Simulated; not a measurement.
# Timings for C2H6OSn: PBE0-DH and ωB97X

C2H6OSn has 10 atoms, and is taken here with a charge of +1 and with spin multiplicity 2. A run at the ωB97X/def2-TZVPP level (227 basis functions) finished in 16 s, on 4 threads of an Arm Neoverse V2.

Neighbour distances include: Sn–C 2.15 Å, C–O 1.37 Å, C–C 1.33 Å, Sn–H 1.70 to 1.71 Å. Single points with forces, run with an electronic-structure code. Settings: unrestricted. Hardware for each run: 4 threads of an Arm Neoverse V2.
- ωB97X (def2-TZVPP, 227 functions; core potential): 16 s; energy −369.02099 hartree
- PBE0-DH (STO-3G, 48 functions; 21 frozen orbitals): 2.6 s; energy −6117.59980 hartree

No cost ratio is given, since the runs differ in settings.

The ωB97X/def2-TZVPP run was launched with `dft run in.yaml --threads 4 --pin off --events-out ev --progress --plain --max-ram 10444MiB`.

Each time is the wall time of a single run on a host shared with other jobs, which makes it rough. The times of the program are those of a development build of December 2026. Unless noted, its times include a search for a lower state from other starts. The results hold for the settings shown, and need not be converged.
